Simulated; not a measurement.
# C3H6BrF at 11 levels of theory: results, times and hardware

C3H6BrF (SMILES CC(C)(F)Br) has 11 atoms, and is taken here as neutral and with spin multiplicity 1. A run at the CCSD(T)/def2-TZVPP level (256 basis functions) took 5.1 min, on 4 threads of an Arm Neoverse V1. Every run below took under ten minutes.

Neighbour distances: C–Br 1.98 Å, C–F 1.37 Å, C–C 1.50 Å, C–H 1.09 Å. Single points, computed with an electronic-structure code. Each run used 4 threads of an Arm Neoverse V1.

| Method | Basis | Energy (hartree) | Correlation energy (hartree) | HOMO–LUMO gap (eV) | Dipole (D) | Wall time | Notes |
| --- | --- | --- | --- | --- | --- | --- | --- |
| LDA | def2-TZVPP (256 functions) | −2786.72433 | – | 5.43 | – | 1.4 s |  |
| BLYP-D4 | def2-TZVPP (256 functions) | −2791.99532 | – | 5.43 | – | 2.2 s |  |
| B97M-V | def2-TZVPP (256 functions) | −2791.53497 | – | 6.26 | – | 11 s |  |
| r²SCAN-D4 | def2-TZVPP (256 functions) | −2791.90322 | – | 6.06 | 2.52 | 6.0 s | also forces |
| CAM-B3LYP-D4 | def2-TZVPP (256 functions) | −2792.07061 | – | 10.34 | – | 4.3 s |  |
| HSE06-D4 | def2-TZVPP (256 functions) | −2791.49056 | – | 7.07 | – | 3.8 s |  |
| PBE0-D4 | def2-TZVPP (256 functions) | −2791.49792 | – | 7.86 | – | 3.6 s |  |
| PBE-QIDH | def2-TZVPP (256 functions) | −2791.15532 | – | – | – | 7.0 s | 13 frozen orbitals |
| MP2 | def2-QZVPP (497 functions) | −2790.53077 | −1.42521 | – | – | 31 s | 13 frozen orbitals |
| RPA@PBE | def2-TZVPP (256 functions) | −2790.64013 | −1.65278 | – | – | 6.5 s | 13 frozen orbitals |
| CCSD(T) | def2-TZVPP (256 functions) | −2790.16965 | −1.12311 | – | – | 5.1 min | 13 frozen orbitals |

On like hardware and at like settings, PBE-QIDH/def2-TZVPP took about 4.8 times as long as LDA/def2-TZVPP, RPA@PBE/def2-TZVPP about 4.5 times and CCSD(T)/def2-TZVPP about 210 times. No ratio to LDA/def2-TZVPP is drawn for r²SCAN-D4/def2-TZVPP or MP2/def2-QZVPP, since the runs differ in settings.

The CCSD(T)/def2-TZVPP run was launched with `dft run in.yaml --threads 4 --pin off --events-out ev --progress --plain --max-ram 10444MiB`.

Times are wall-clock times, each measured once on a shared host, where other jobs can slow it. The program was a development build of December 2026, and later builds may differ in speed. Unless noted, its times include a search for a lower state from other starts. The results hold for the settings shown, and need not be converged.
